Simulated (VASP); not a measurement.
# The cost of calculations on CdGe2Te4

The system is a crystal of composition CdGe2Te4. A run at the r²SCAN level (7 atoms, 6×6×6 k mesh) needed 9.0 min in VASP, with 1 MPI rank on an Intel Xeon 6975P-C (Granite Rapids). Every run below took under ten minutes.

Cell: 7 atoms, space group I-4, edges of 6.033, 6.033 and 7.388 Å, angles of 65.9°, 65.9° and 90°, 31.37 Å³ per atom. Single point with forces and stress, computed with VASP 6.6.1. Settings: plane waves to 500 eV with PAW (Cd, Ge_d, Te); a 6×6×6 k mesh; no spin polarisation. PBE took 4.2 min with 1 MPI rank on an Intel Xeon. Result: no gap, pressure 6.0 GPa, largest force 1.071 eV/Å.

The forces show that the atoms are well away from equilibrium.

Another cell: 7 atoms, space group I-4, edges of 5.982, 5.982 and 7.323 Å, angles of 65.9°, 65.9° and 90°, 30.56 Å³ per atom. Single point with forces, stress and fields on a grid, run with VASP 6.6.1. Settings: plane waves to 520 eV with PAW (Cd, Ge_d, Te); a 6×6×6 k mesh; no spin polarisation. r²SCAN took 9.0 min with 1 MPI rank on an Intel Xeon 6975P-C (Granite Rapids). Result: no gap, pressure 8.8 GPa, largest force 1.529 eV/Å.

The forces show that the atoms are well away from equilibrium. The time of r²SCAN includes a first step with PBE, which took 2.4 min.

Each step of the r²SCAN run was launched with `mpirun -np 1 vasp_std > vasp.out`.

Times are wall-clock times, each measured once on a shared host, where other jobs can slow it. Results belong to these settings; their convergence is not shown here.
